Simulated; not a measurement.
What r²SCAN and PBE0 cost for C2HFSn

C2HFSn (SMILES C#[C][Sn][F]) has 5 atoms, and is taken here as neutral and with spin multiplicity 3, which need not be its ground state. A run at the PBE0/def2-TZVPD level (179 basis functions) finished in 43 s, on 1 thread of an AMD EPYC (Zen 3). Every run below took under a minute.

Neighbour distances: Sn–F 1.98 Å, Sn–C 2.17 Å, C–C 1.24 Å, C–H 1.08 Å. Single point, computed with an electronic-structure code. Settings: def2-TZVPD (179 functions); unrestricted; core potential. PBE0 took 43 s on 1 thread of an AMD EPYC (Zen 3). Result: energy −390.71097 hartree.

Another geometry was used too. Neighbour distances: Sn–F 2.06 Å, Sn–C 2.21 Å, C–C 1.21 Å, C–H 1.06 Å. Single point, run with an electronic-structure code. Settings: def2-SVP (73 functions); unrestricted; no search from other starts; core potential. r²SCAN-D4 took 7.5 s on 1 thread of an AMD EPYC (Zen 3). Result: energy −390.66170 hartree.

The PBE0/def2-TZVPD run was launched with:
    dft run input.yaml --threads 1 --pin off --max-ram 2610MiB --events-out events.jsonl --progress --plain --runs-dir runs

Each time is the wall time of a single run on a host shared with other jobs, which makes it rough. The times of the program are those of a development build of December 2026. Unless noted, its times include a search for a lower state from other starts. Results belong to these settings; their convergence is not shown here.
